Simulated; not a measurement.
HfGe10: results and run times by method

HfGe10 has 11 atoms, and is taken here as neutral and with spin multiplicity 1. A run at the RPA@PBE/def2-TZVP level (520 basis functions) needed 13 s, on one NVIDIA H100 GPU and 2 threads of an AMD EPYC 7R13 (Zen 3), building on an earlier run. Every run below took under a minute.

Neighbour distances: Hf–Ge 2.58 to 3.26 Å, Ge–Ge 2.46 to 3.00 Å. Single points, run with an electronic-structure code. Settings: def2-TZVP (520 functions); no search from other starts; core potential; started from an earlier run. Each run used one NVIDIA H100 GPU and 2 threads of an AMD EPYC 7R13 (Zen 3).

Method     Energy (hartree)  Correlation energy (hartree)  HOMO–LUMO gap (eV)  Dipole (D)  Wall time  Notes
PBE-D4     −20815.29183      –                             0.93                3.35        5.5 s      density fitting; also forces
r²SCAN-D4  −20818.25326      –                             1.08                –           7.5 s      density fitting
HF         −20801.16577      –                             5.44                –           8.0 s      density fitting
PBE0-D4    −20815.72337      –                             2.10                –           11 s       density fitting
MP2        −20804.09306      −2.92686                      –                   –           16 s       90 frozen orbitals
RPA@PBE    −20804.92599      −4.01183                      –                   –           13 s       90 frozen orbitals

No ratio to PBE-D4 is drawn for the higher levels, since the runs differ in settings.

The RPA@PBE run was launched with:
    dft run in.yaml --threads 2 --pin off --events-out ev --progress --plain --max-ram 32768MiB --backend cuda --devices 0, --max-vram 18GiB

Each time is the wall time of a single run on a host shared with other jobs, which makes it rough. Other jobs may have used the GPU too. The program was a development build of December 2026, and later builds may differ in speed. The results hold for the settings shown, and need not be converged.
